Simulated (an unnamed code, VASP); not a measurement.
# How long does r²SCAN take for ZnCSb2?

The system is a crystal of composition ZnCSb2. A relaxation of cell and atoms at the r²SCAN+rVV10 level (8 atoms, 6×4×4 k mesh) finished in 1.9 min in the unnamed code, on 4 threads of an Arm Neoverse V1.

Starting cell: 8 atoms, space group Pmc2_1, edges of 3.704, 6.986 and 6.531 Å, angles of 90°, 21.13 Å³ per atom. Relaxation of cell and atoms, computed with the unnamed code. Further output: fields on a grid. Settings: plane waves to 500 eV with PAW; a 6×4×4 k mesh; no spin polarisation. r²SCAN+rVV10 took 1.9 min on 4 threads of an Arm Neoverse V1. Result: relaxed volume 21.26 Å³/atom, no gap.

The cell is the same as at the start above. Single point with forces and stress, run with VASP 6.6.1. Settings: plane waves to 600 eV with PAW (C, Sb, Zn); a 6×4×4 k mesh; no spin polarisation; PBEsol. Result: no gap, pressure 0.3 GPa, largest force 0.041 eV/Å.

The r²SCAN+rVV10 run was launched with `dft run input.yaml --threads 4 --pin off --max-ram 4608MiB --backend cpu --events-out ev --progress --plain --runs-dir out`.

Each time is the wall time of a single run on a host shared with other jobs, which makes it rough. The times of the unnamed code are those of a development build of December 2026. The results hold for the settings shown, and need not be converged.
